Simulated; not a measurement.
# Timings for C8H8O3Ru: PBE, MP2 and more

C8H8O3Ru has 20 atoms, and is taken here as neutral and with spin multiplicity 3, which need not be its ground state. A run at the MP2/def2-SVP level (225 basis functions) finished in 15 s, on 4 threads of an Arm Neoverse V2, building on an earlier run. Every run below took under five minutes.

Neighbour distances include: Ru–O 1.99 Å, Ru–C 1.83 to 2.70 Å, C–O 1.16 Å, C–C 1.41 to 1.49 Å. Single points, computed with an electronic-structure code. Settings: unrestricted; no search from other starts. Each run used 4 threads of an Arm Neoverse V2.

| Method | Basis | Energy (hartree) | Correlation energy (hartree) | Wall time | Notes |
| --- | --- | --- | --- | --- | --- |
| BLYP-D4 | def2-TZVP (429 functions) | −630.37634 | – | 18 s | core potential; started from an earlier run |
| PBE-D4 | def2-TZVP (429 functions) | −629.93543 | – | 22 s | core potential; started from an earlier run |
| B97M-V | def2-TZVP (429 functions) | −630.43542 | – | 79 s | core potential; started from an earlier run |
| r²SCAN-D4 | def2-TZVP (429 functions) | −630.26863 | – | 51 s | core potential; started from an earlier run |
| HF | STO-3G (90 functions) | −4923.09805 | – | 3.5 s |  |
| PBE0-D4 | def2-TZVP (429 functions) | −629.87751 | – | 43 s | core potential; started from an earlier run |
| MP2 | def2-SVP (225 functions) | −627.90500 | −2.08058 | 15 s | 11 frozen orbitals; core potential; started from an earlier run |

No ratio to PBE-D4/def2-TZVP is drawn for the higher levels, because of different settings or a start from an earlier run. ⟨S²⟩ of the unrestricted determinant reaches 2.17, against 2.00 for a pure spin state.

The MP2/def2-SVP run was launched with `dft run in.yaml --threads 4 --pin off --events-out ev --progress --plain --max-ram 6963MiB`.

Times are wall-clock times, each measured once on a shared host, where other jobs can slow it. The times of the program are those of a development build of December 2026. The results hold for the settings shown, and need not be converged.
